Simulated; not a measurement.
# The cost of calculations on C4H8FNO

C4H8FNO (SMILES COC(F)CC=N) has 15 atoms, and is taken here as neutral and with spin multiplicity 1. A run at the r²SCAN-D4/def2-SVP level (138 basis functions) finished in 1.8 s, on 4 threads of an Arm Neoverse V1.

Neighbour distances include: C–F 1.39 Å, C–O 1.37 to 1.42 Å, C–N 1.25 Å, C–C 1.50 to 1.52 Å. Single points, computed with an electronic-structure code. Each one ran with 4 threads of an Arm Neoverse V1.

| Method | Basis | Energy (hartree) | Wall time | Notes |
| --- | --- | --- | --- | --- |
| r²SCAN-D4 | def2-SVP (138 functions) | −386.52687 | 1.8 s | no search from other starts |
| HF | STO-3G (43 functions) | −379.85493 | 0.18 s |  |

No ratio is drawn from the two times, since the runs differ in settings.

The r²SCAN-D4/def2-SVP run was launched with `dft run input.yaml --threads 4 --pin off --max-ram 7830MiB --events-out events.jsonl --progress --plain --runs-dir runs`.

Times are wall-clock times, each measured once on a shared host, where other jobs can slow it. The times of the program are those of a development build of December 2026. Unless noted, its times include a search for a lower state from other starts. The results hold for the settings shown, and need not be converged.
